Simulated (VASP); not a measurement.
# The cost of calculations on PdHg

The system is a crystal of composition PdHg. A run at the r²SCAN level (2 atoms, 5×5×5 k mesh) took 36 s in VASP, with 1 MPI rank on an Intel Xeon Platinum 8488C (Sapphire Rapids). Every run below took under a minute.

Cell: 2 atoms, space group Pm-3m, edges of 3.360 Å, angles of 90°, 18.97 Å³ per atom. Single point with fields on a grid, run with VASP 6.6.1. Settings: plane waves to 520 eV with PAW (Hg, Pd); a 5×5×5 k mesh; no spin polarisation. r²SCAN took 36 s with 1 MPI rank on an Intel Xeon Platinum 8488C (Sapphire Rapids). Result: no gap, pressure −6.3 GPa.

The time of r²SCAN includes a first step with PBE, which took 8.2 s.

Another cell: 2 atoms, space group Pm-3m, edges of 3.018 Å, angles of 90°, 13.75 Å³ per atom. Single point, run with VASP 6.6.1. Settings: plane waves to 520 eV with PAW (Hg, Pd); a 6×6×6 k mesh; no spin polarisation. PBE took 3.8 s with 1 MPI rank on an Intel Xeon 6975P-C (Granite Rapids). Result: no gap, pressure 70.3 GPa.

Each step of the r²SCAN run was launched with `mpirun -np 1 vasp_std > vasp.out`.

Each time is the wall time of a single run on a shared host, where other jobs can slow it. Results belong to these settings; their convergence is not shown here.
